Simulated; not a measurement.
# Timings for Fe16Al6As6: PBE and r²SCAN

The system is an interface cell of composition Fe16Al6As6. A relaxation of the atoms at the r²SCAN+rVV10 level (28 atoms, 7×5×1 k mesh) needed 44 min, on 8 threads of an Intel Xeon Platinum 8259CL (Cascade Lake).

Starting cell: 28 atoms, edges of 4.004, 5.663 and 30.445 Å, angles of 90°. Relaxation of the atoms, computed with an electronic-structure code. Further output: populations. Settings: plane waves to 500 eV with PAW (an earlier set); a 7×5×1 k mesh; spin-polarised. r²SCAN+rVV10 took 44 min on 8 threads of an Intel Xeon Platinum 8259CL (Cascade Lake). Result: no gap, net moment 42.84 μB.

Another structure of this composition, at the start: 28 atoms, edges of 4.050, 5.728 and 30.505 Å, angles of 90°. Relaxation of the atoms, run with an electronic-structure code. Further output: populations. Settings: plane waves to 420 eV with PAW (an earlier set); an 8×6×1 k mesh; spin-polarised. PBE took 89 s on one NVIDIA H100 GPU and 2 threads of an AMD EPYC 7R13 (Zen 3). Result: no gap, net moment 38.88 μB.

The r²SCAN+rVV10 run was launched with `dft run input.yaml --threads 8 --pin off --max-ram 24576MiB --backend cpu --events-out ev --progress --plain --runs-dir out`.

Each time is the wall time of a single run on a host shared with other jobs, which makes it rough. Other jobs may have used the GPU too. The times of the program are those of a development build of December 2026. With spin, its times can include a search for a lower state. Some runs may not have reached the lowest state. Results belong to these settings; their convergence is not shown here.
